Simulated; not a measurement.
# The cost of calculations on CHAlOS

CHAlOS (SMILES [O][C][AlH][S]) has 5 atoms, and is taken here as neutral and with spin multiplicity 3, which need not be its ground state. A run at the r²SCAN-D4/def2-SVP level (69 basis functions) took 6.0 s, on 1 thread of an Arm Neoverse V1. Every run below took under ten seconds.

Neighbour distances: Al–S 2.18 Å, Al–C 2.02 Å, C–O 1.17 Å, Al–H 1.55 Å. Single points, computed with an electronic-structure code. Settings: unrestricted. Each one ran with 1 thread of an Arm Neoverse V1.

| Method | Basis | Energy (hartree) | Wall time | Notes |
| --- | --- | --- | --- | --- |
| r²SCAN-D4 | def2-SVP (69 functions) | −754.08417 | 6.0 s | no search from other starts |
| HF | STO-3G (29 functions) | −743.95759 | 0.94 s |  |

No cost ratio is given, since the runs differ in settings.

The r²SCAN-D4/def2-SVP run was launched with `dft run input.yaml --threads 1 --pin off --max-ram 2610MiB --events-out events.jsonl --progress --plain --runs-dir runs`.

Times are wall-clock times, each measured once on a shared host, where other jobs can slow it. The program was a development build of December 2026, and later builds may differ in speed. Unless noted, its times include a search for a lower state from other starts. The results hold for the settings shown, and need not be converged.
